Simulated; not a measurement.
# GeSe4 at 9 levels of theory: results, times and hardware

GeSe4 has 5 atoms, and is taken here as neutral and with spin multiplicity 1. A run at the CCSD(T)/def2-SVP level (160 basis functions) finished in 61 s, on 4 threads of an Arm Neoverse V2, building on an earlier run. Every run below took under five minutes.

Neighbour distances: Se–Se 2.28 to 2.38 Å, Ge–Se 2.37 Å. Single points, computed with an electronic-structure code. Settings: no search from other starts. Each run used 4 threads of an Arm Neoverse V2.

| Method | Basis | Energy (hartree) | Correlation energy (hartree) | HOMO–LUMO gap (eV) | Dipole (D) | Wall time | Notes |
| --- | --- | --- | --- | --- | --- | --- | --- |
| LDA | def2-TZVP (240 functions) | −11666.54958 | – | 1.64 | – | 2.1 s | started from an earlier run |
| PBE-D4 | def2-TZVP (240 functions) | −11681.62071 | – | 1.70 | – | 3.6 s | started from an earlier run |
| r²SCAN-D4 | def2-TZVP (240 functions) | −11683.29350 | – | 1.93 | – | 9.0 s | started from an earlier run |
| HF | STO-3G (90 functions) | −11546.11065 | – | 9.74 | – | 0.75 s |  |
| PBE0-D4 | def2-TZVP (240 functions) | −11681.95962 | – | 3.37 | 0.68 | 14 s | started from an earlier run; also forces |
| PBE-QIDH | def2-TZVP (240 functions) | −11680.33870 | – | – | – | 15 s | 45 frozen orbitals; started from an earlier run |
| MP2 | def2-TZVP (240 functions) | −11676.13657 | −1.29649 | – | – | 11 s | 45 frozen orbitals; started from an earlier run |
| RPA@PBE | def2-TZVP (240 functions) | −11676.64053 | −1.91110 | – | – | 8.5 s | 45 frozen orbitals; started from an earlier run |
| CCSD(T) | def2-SVP (160 functions) | −11674.54570 | −1.16961 | – | – | 61 s | 45 frozen orbitals; started from an earlier run |

No ratio to PBE-D4/def2-TZVP is drawn for the higher levels, because of different settings or a start from an earlier run.

The CCSD(T)/def2-SVP run was launched with `dft run in.yaml --threads 4 --pin off --events-out ev --progress --plain --max-ram 4787MiB`.

Each time is the wall time of a single run on a host shared with other jobs, which makes it rough. The times of the program are those of a development build of December 2026. Results belong to these settings; their convergence is not shown here.
